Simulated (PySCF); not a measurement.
# C5H9FGeO: results and run times by method

C5H9FGeO (SMILES FC1COC2[CH]([GeH3])C12) has 17 atoms, and is taken here as neutral and with spin multiplicity 1. An NMR calculation at the mPW1PW91/pcSseg-1 level (205 basis functions) needed 28 s in PySCF, on 1 thread of an AMD EPYC 7B13 (Zen 3).

Neighbour distances include: Ge–C 1.96 Å, C–F 1.39 Å, C–O 1.40 to 1.42 Å, C–C 1.49 to 1.53 Å. NMR calculation, run with PySCF 2.14.0 (with in-house routines). Settings: pcSseg-1 (205 functions); density fitting; continuum solvent, benzene. mPW1PW91 took 28 s on 1 thread of an AMD EPYC 7B13 (Zen 3). Result: mean C shielding 125.7 ppm, mean H shielding 28.15 ppm, HOMO–LUMO gap 8.48 eV.

Another geometry was used too. Neighbour distances include: Ge–C 1.95 Å, C–F 1.37 Å, C–O 1.40 to 1.42 Å, C–C 1.48 to 1.53 Å. NMR calculation, run with PySCF 2.14.0 (with in-house routines). Settings: def2-SVP (175 functions); density fitting. revPBE took 24 s on 1 thread of an AMD EPYC 7B13 (Zen 3). Result: mean C shielding 137.5 ppm, mean H shielding 28.41 ppm, HOMO–LUMO gap 5.93 eV.

Times are wall-clock times, each measured once on a host shared with other jobs, which makes it rough. The results hold for the settings shown, and need not be converged.
